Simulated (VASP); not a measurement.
# The cost of calculations on RaMn3

The system is a crystal of composition RaMn3. A run at the r²SCAN level (4 atoms, 8×8×8 k mesh) finished in 13 min in VASP, with 1 MPI rank on an AMD EPYC (Zen 5).

Cell: 4 atoms, space group Pm-3m, edges of 4.396 Å, angles of 90°, 21.24 Å³ per atom. Single points with populations, computed with VASP 6.6.1. Settings: an 8×8×8 k mesh; spin-polarised.

| Method | Basis | Gap (eV) | Pressure (GPa) | Net moment (μB) | Wall time | Hardware | Notes |
| --- | --- | --- | --- | --- | --- | --- | --- |
| LDA | PAW (Mn_pv, Ra_sv), 500 eV | none | −7.4 | 10.35 | 1.8 min | 1 MPI rank, Intel Xeon | also fields on a grid |
| PBEsol | PAW (Mn_pv, Ra_sv), 500 eV | none | −4.4 | 10.37 | 1.8 min | 1 MPI rank, Intel Xeon | also fields on a grid |
| r²SCAN | PAW (Mn_pv, Ra_sv), 550 eV | none | 2.0 | 10.70 | 13 min | 1 MPI rank, AMD EPYC (Zen 5) |  |

No ratio to LDA is drawn for r²SCAN, since the runs differ in hardware and settings. The time of r²SCAN includes a first step with PBE, which took 3.4 min.

Each step of the r²SCAN run was launched with `mpirun -np 1 vasp_std > vasp.out`.

Times are wall-clock times, each measured once on a host shared with other jobs, which makes it rough. The results hold for the settings shown, and need not be converged.
